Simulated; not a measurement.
# Timings for Si3NH6F: HF and r²SCAN

Si3NH6F has 11 atoms, and is taken here as neutral and with spin multiplicity 1. A run at the r²SCAN-D4/def2-SVP level (112 basis functions) needed 1.6 s, on 2 threads of an Intel Xeon Gold 6455B (Sapphire Rapids).

Neighbour distances: Si–Si 2.75 Å, Si–F 1.61 Å, Si–N 1.73 to 1.74 Å, Si–H 1.45 to 1.49 Å. Single points, computed with an electronic-structure code. Hardware for each run: 2 threads of an Intel Xeon Gold 6455B (Sapphire Rapids).

| Method | Basis | Energy (hartree) | HOMO–LUMO gap (eV) | Wall time | Notes |
| --- | --- | --- | --- | --- | --- |
| r²SCAN-D4 | def2-SVP (112 functions) | −1026.19178 | 2.83 | 1.6 s | no search from other starts |
| HF | STO-3G (43 functions) | −1012.10858 | – | 0.22 s |  |

No cost ratio is given, since the runs differ in settings.

The r²SCAN-D4/def2-SVP run was launched with `dft run input.yaml --threads 2 --pin off --max-ram 4350MiB --events-out events.jsonl --progress --plain --runs-dir runs`.

Each time is the wall time of a single run on a shared host, where other jobs can slow it. The program was a development build of December 2026, and later builds may differ in speed. Unless noted, its times include a search for a lower state from other starts. The results hold for the settings shown, and need not be converged.
